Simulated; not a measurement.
Sn8Cl15: results and run times by method

The system is a supercell of composition Sn8Cl15 with a charge of +1 per cell. A run at the r²SCAN level (23 atoms, 3×2×2 k mesh) needed 61 s, on 1 thread of an AMD EPYC 9R45 (Zen 5).

Starting cell: 23 atoms, edges of 7.793, 8.860 and 9.207 Å, angles of 90°, 27.64 Å³ per atom. Relaxation of the atoms, run with an electronic-structure code. Further output: populations and field gradients. Settings: plane waves to 420 eV with PAW; a 3×2×2 k mesh; no spin polarisation. PBE took 1.9 min on 1 thread of an AMD EPYC 9R45 (Zen 5). Result: gap 2.95 eV.

Cell: 23 atoms, edges of 7.793, 8.860 and 9.207 Å, angles of 90°, 27.64 Å³ per atom. Its atoms' positions may differ from those above. Single point with forces, stress, populations, fields on a grid and field gradients, computed with an electronic-structure code. Settings: plane waves to 500 eV with PAW; a 3×2×2 k mesh; no spin polarisation. r²SCAN took 61 s on 1 thread of an AMD EPYC 9R45 (Zen 5). Result: gap 3.25 eV, largest force 0.197 eV/Å.

The r²SCAN run was launched with:
    dft run input.yaml --threads 1 --pin off --max-ram 3072MiB --backend cpu --events-out ev --progress --plain --runs-dir out

Times are wall-clock times, each measured once on a shared host, where other jobs can slow it. The times of the program are those of a development build of December 2026. Gaps lie between the cell's highest filled and lowest empty level on the k mesh. The results hold for the settings shown, and need not be converged.
